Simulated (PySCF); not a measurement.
# C4H2NO3: results and run times by method

C4H2NO3 (SMILES O=C([O-])c1cnco1) has 10 atoms, and is taken here with a charge of −1 and with spin multiplicity 1. An NMR calculation at the PBE0/cc-pVDZ level (122 basis functions) finished in 15 s in PySCF, on 1 thread of an Arm Neoverse N1. Every run below took under a minute.

Neighbour distances: C–O 1.23 to 1.36 Å, C–N 1.30 to 1.37 Å, C–C 1.37 to 1.56 Å, C–H 1.07 Å. NMR calculations, computed with PySCF 2.14.0 (with in-house routines). Settings: density fitting. Each run used 1 thread of an Arm Neoverse N1.

| Method | Basis | Mean C shielding (ppm) | Mean H shielding (ppm) | HOMO–LUMO gap (eV) | Wall time |
| --- | --- | --- | --- | --- | --- |
| PBE0 | cc-pVDZ (122 functions) | 54.7 | 24.78 | 5.37 | 15 s |
| X3LYP | pcSseg-1 (146 functions) | 29.3 | 24.74 | 5.13 | 19 s |

No cost ratio is given, since the runs differ in settings.

Each time is the wall time of a single run on a host shared with other jobs, which makes it rough. The results hold for the settings shown, and need not be converged.
